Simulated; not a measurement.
# Ga16CN16: results and run times by method

The system is a supercell of composition Ga16CN16 with a charge of −1 per cell. A run at the HSE06 level (33 atoms, 1×1×1 shifted k mesh) needed 48 s, on one NVIDIA H100 GPU and 2 threads of an AMD EPYC 7R13 (Zen 3), building on an earlier run.

Cell: 33 atoms, edges of 6.437, 6.437 and 10.486 Å, angles of 90°, 90° and 120°, 11.40 Å³ per atom. Single points with forces, computed with an electronic-structure code. Settings: a 1×1×1 shifted k mesh; spin-polarised; total moment held. Hardware for each run: one NVIDIA H100 GPU and 2 threads of an AMD EPYC 7R13 (Zen 3).

| Method | Basis | Gap (eV) | Largest force (eV/Å) | Net moment (μB) | Wall time | Notes |
| --- | --- | --- | --- | --- | --- | --- |
| LDA | PAW, 420 eV | 0.68 | 0.298 | 1.00 | 9.9 s |  |
| PBE | PAW, 550 eV | 1.00 | 0.035 | 1.00 | 7.5 s |  |
| r²SCAN | PAW, 500 eV | 1.58 | 0.246 | 1.00 | 9.7 s |  |
| HSE06 | PAW, 420 eV | 2.39 | 0.256 | 1.00 | 48 s | started from an earlier run; also populations, field gradients and analysis of states |

No ratio to PBE is drawn for r²SCAN or HSE06, since the runs differ in settings. From LDA to HSE06 the gap goes from 0.68 to 2.39 eV. At one k point in this cell, the results of HSE06 may be off.

Times are wall-clock times, each measured once on a shared host, where other jobs can slow it. Other jobs may have used the GPU too. The times of the program are those of a development build of December 2026. With spin, its times can include a search for a lower state. Gaps lie between the cell's highest filled and lowest empty level on the k mesh. The 1×1×1 mesh is coarse, and a denser one would cost more. The results hold for the settings shown, and need not be converged.
